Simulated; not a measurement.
SnSiH2F2: results and run times by method

SnSiH2F2 (SMILES F[SiH2][Sn][F]) has 6 atoms, and is taken here as neutral and with spin multiplicity 1. A run at the CCSD(T)/def2-TZVP level (161 basis functions) took 35 s, on 2 threads of an Intel Xeon Platinum 8375C (Ice Lake). Every run below took under a minute.

Neighbour distances: Sn–Si 2.65 Å, Sn–F 2.05 Å, Si–F 1.64 Å, Si–H 1.48 Å. Single points, computed with an electronic-structure code. Hardware for each run: 2 threads of an Intel Xeon Platinum 8375C (Ice Lake).

Method     Basis                    Energy (hartree)  HOMO–LUMO gap (eV)  Wall time  Notes
r²SCAN-D4  def2-SVP (82 functions)  −704.45909        1.95                1.2 s      no search from other starts; core potential
HF         STO-3G (48 functions)    −6446.11490       –                   0.44 s

No ratio is drawn from the two times, since the runs differ in settings.

Another geometry was used too. Neighbour distances: Sn–Si 2.68 Å, Sn–F 1.97 Å, Si–F 1.64 Å, Si–H 1.50 Å. Single point, run with an electronic-structure code. Settings: def2-TZVP (161 functions); core potential. CCSD(T) (11 frozen orbitals) took 35 s on 2 threads of an Intel Xeon Platinum 8375C (Ice Lake). Result: energy −703.47187 hartree, correlation energy −0.95561 hartree.

The CCSD(T)/def2-TZVP run was launched with:
    dft run input.yaml --threads 2 --pin off --max-ram 4350MiB --events-out events.jsonl --progress --plain --runs-dir runs

Each time is the wall time of a single run on a host shared with other jobs, which makes it rough. The program was a development build of December 2026, and later builds may differ in speed. Unless noted, its times include a search for a lower state from other starts. Results belong to these settings; their convergence is not shown here.
